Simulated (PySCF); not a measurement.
# The cost of calculations on C3H3ClF2

C3H3ClF2 (SMILES FC=C(F)CCl) has 9 atoms, and is taken here as neutral and with spin multiplicity 1. An NMR calculation at the PBE0/pcSseg-1 level (124 basis functions) took 5.9 s in PySCF, on 1 thread of an Intel Xeon 6975P-C (Granite Rapids). Every run below took under a minute.

Neighbour distances: C–Cl 1.80 Å, C–F 1.33 to 1.34 Å, C–C 1.33 to 1.49 Å, C–H 1.08 to 1.09 Å. NMR calculations, computed with PySCF 2.14.0 (with in-house routines). Settings: pcSseg-1 (124 functions); density fitting. Hardware for each run: 1 thread of an Intel Xeon 6975P-C (Granite Rapids).

| Method | Mean C shielding (ppm) | Mean H shielding (ppm) | HOMO–LUMO gap (eV) | Wall time | Notes |
| --- | --- | --- | --- | --- | --- |
| PBE | 64.0 | 26.48 | 4.61 | 10 s | also field gradients and a triplet excitation |
| PBE0 | 69.0 | 26.62 | 6.91 | 5.9 s |  |

No cost ratio is given, since the runs differ in settings.

Each time is the wall time of a single run on a host shared with other jobs, which makes it rough. The results hold for the settings shown, and need not be converged.
